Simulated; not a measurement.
# CH3BFS at 4 levels of theory: results, times and hardware

CH3BFS (SMILES CB(F)[S]) has 7 atoms, and is taken here as neutral and with spin multiplicity 2. A run at the CCSD(T)/def2-SVP level (75 basis functions) finished in 26 s, on 1 thread of an Intel Xeon at 2.5 GHz (Skylake/Cascade Lake). Every run below took under a minute.

Neighbour distances: B–S 1.81 Å, B–F 1.34 Å, B–C 1.57 Å, C–H 1.09 to 1.10 Å. Single points, run with an electronic-structure code. Settings: unrestricted. Each one ran with 1 thread of an Intel Xeon at 2.5 GHz (Skylake/Cascade Lake).

| Method | Basis | Energy (hartree) | Correlation energy (hartree) | Dipole (D) | Wall time | Notes |
| --- | --- | --- | --- | --- | --- | --- |
| PBE0 | def2-TZVPD (187 functions) | −562.61429 | – | 1.36 | 35 s | also forces |
| MP2 | def2-TZVPP (177 functions) | −562.09039 | −0.66077 | – | 33 s | 8 frozen orbitals |
| CCSD(T) | def2-SVP (75 functions) | −561.66178 | −0.56357 | – | 26 s | 8 frozen orbitals |

No ratio to PBE0/def2-TZVPD is drawn for MP2/def2-TZVPP or CCSD(T)/def2-SVP, since the runs differ in settings.

Another geometry was used too. Neighbour distances: B–S 1.77 Å, B–F 1.32 Å, B–C 1.59 Å, C–H 1.09 Å. Single point, computed with an electronic-structure code. Settings: def2-SVP (75 functions); unrestricted; no search from other starts. r²SCAN-D4 took 5.1 s on 1 thread of an Intel Xeon at 2.5 GHz (Skylake/Cascade Lake). Result: energy −562.49350 hartree.

The CCSD(T)/def2-SVP run was launched with `dft run input.yaml --threads 1 --pin off --max-ram 2610MiB --events-out events.jsonl --progress --plain --runs-dir runs`.

Each time is the wall time of a single run on a host shared with other jobs, which makes it rough. The times of the program are those of a development build of December 2026. Unless noted, its times include a search for a lower state from other starts. The results hold for the settings shown, and need not be converged.
